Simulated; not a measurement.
# ZnSnSiH4O: results and run times by method

ZnSnSiH4O has 8 atoms, and is taken here as neutral and with spin multiplicity 1. A run at the CCSD(T)/def2-SVP level (109 basis functions) finished in 23 s, on 2 threads of an Arm Neoverse V2. Every run below took under a minute.

Neighbour distances include: Zn–Sn 2.61 Å, Sn–Si 2.71 Å, Zn–Si 2.83 Å, Zn–O 2.10 Å. Single points, run with an electronic-structure code. Settings: core potential. Hardware for each run: 2 threads of an Arm Neoverse V2.
- PBE0 (def2-TZVPD, 226 functions; also forces): 16 s; energy −2360.44963 hartree, HOMO–LUMO gap 3.88 eV, dipole 3.47 D
- MP2 (def2-TZVPP, 243 functions; 15 frozen orbitals): 11 s; energy −2358.87071 hartree, correlation energy −1.52924 hartree
- CCSD(T) (def2-SVP, 109 functions; 15 frozen orbitals): 23 s; energy −2357.69222 hartree, correlation energy −0.80028 hartree

No ratio to PBE0/def2-TZVPD is drawn for MP2/def2-TZVPP or CCSD(T)/def2-SVP, since the runs differ in settings.

The CCSD(T)/def2-SVP run was launched with `dft run input.yaml --threads 2 --pin off --max-ram 4350MiB --events-out events.jsonl --progress --plain --runs-dir runs`.

Each time is the wall time of a single run on a host shared with other jobs, which makes it rough. The times of the program are those of a development build of December 2026. Unless noted, its times include a search for a lower state from other starts. The results hold for the settings shown, and need not be converged.
